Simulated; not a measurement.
# The cost of calculations on C2H5AlB

C2H5AlB (SMILES C[C+]1[BH][AlH]1) has 9 atoms, and is taken here with a charge of +1 and with spin multiplicity 1. A run at the r²SCAN-D4/def2-SVP level (85 basis functions) took 2.5 s, on 2 threads of an Intel Xeon at 2.5 GHz (Skylake/Cascade Lake). Every run below took under ten seconds.

Neighbour distances include: Al–C 2.06 Å, Al–B 2.11 Å, C–C 1.47 Å, B–C 1.39 Å. Single points, computed with an electronic-structure code. Each one ran with 2 threads of an Intel Xeon at 2.5 GHz (Skylake/Cascade Lake).

| Method | Basis | Energy (hartree) | Wall time | Notes |
| --- | --- | --- | --- | --- |
| r²SCAN-D4 | def2-SVP (85 functions) | −345.89373 | 2.5 s | no search from other starts |
| HF | STO-3G (29 functions) | −340.84365 | 0.37 s |  |

No ratio is drawn from the two times, since the runs differ in settings.

The r²SCAN-D4/def2-SVP run was launched with `dft run input.yaml --threads 2 --pin off --max-ram 4350MiB --events-out events.jsonl --progress --plain --runs-dir runs`.

Times are wall-clock times, each measured once on a host shared with other jobs, which makes it rough. The times of the program are those of a development build of December 2026. Unless noted, its times include a search for a lower state from other starts. Results belong to these settings; their convergence is not shown here.
